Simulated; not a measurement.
# What PBE and CCSD(T) cost for C2H3AgOSe

C2H3AgOSe has 8 atoms, and is taken here as neutral and with spin multiplicity 1. A run at the CCSD(T)/def2-SVP level (120 basis functions) took 25 s, on 4 threads of an Arm Neoverse V1, building on an earlier run. Every run below took under a minute.

Neighbour distances include: Ag–Se 2.42 Å, Ag–C 2.00 Å, C–Se 1.98 Å, C–O 1.15 Å. Single points, computed with an electronic-structure code. Settings: no search from other starts; core potential; started from an earlier run. Each one ran with 4 threads of an Arm Neoverse V1.

| Method | Basis | Energy (hartree) | Correlation energy (hartree) | HOMO–LUMO gap (eV) | Wall time | Notes |
| --- | --- | --- | --- | --- | --- | --- |
| PBE-D4 | def2-TZVP (199 functions) | −2701.36925 | – | 1.49 | 2.3 s |  |
| B97M-V | def2-TZVP (199 functions) | −2701.41243 | – | 1.80 | 9.5 s |  |
| r²SCAN-D4 | def2-TZVP (199 functions) | −2701.84418 | – | 1.76 | 4.9 s |  |
| HF | def2-TZVP (199 functions) | −2698.38937 | – | 8.39 | 2.7 s |  |
| B3LYP-D4 | def2-TZVP (199 functions) | −2701.98458 | – | 2.74 | 3.2 s |  |
| CAM-B3LYP-D4 | def2-TZVP (199 functions) | −2701.90684 | – | 5.28 | 3.6 s |  |
| r²SCAN0-D4 | def2-TZVP (199 functions) | −2701.76508 | – | 3.32 | 6.0 s |  |
| MP2 | def2-TZVP (199 functions) | −2699.70856 | −1.31917 | – | 2.7 s | 12 frozen orbitals |
| RPA@PBE | def2-TZVP (199 functions) | −2700.21476 | −1.91166 | – | 5.5 s | 12 frozen orbitals |
| CCSD(T) | def2-SVP (120 functions) | −2698.95721 | −1.08238 | – | 25 s | 12 frozen orbitals |

No ratio to PBE-D4/def2-TZVP is drawn for the higher levels, because of different settings or a start from an earlier run.

The CCSD(T)/def2-SVP run was launched with `dft run in.yaml --threads 4 --pin off --events-out ev --progress --plain --max-ram 3916MiB`.

Each time is the wall time of a single run on a shared host, where other jobs can slow it. The program was a development build of December 2026, and later builds may differ in speed. The results hold for the settings shown, and need not be converged.
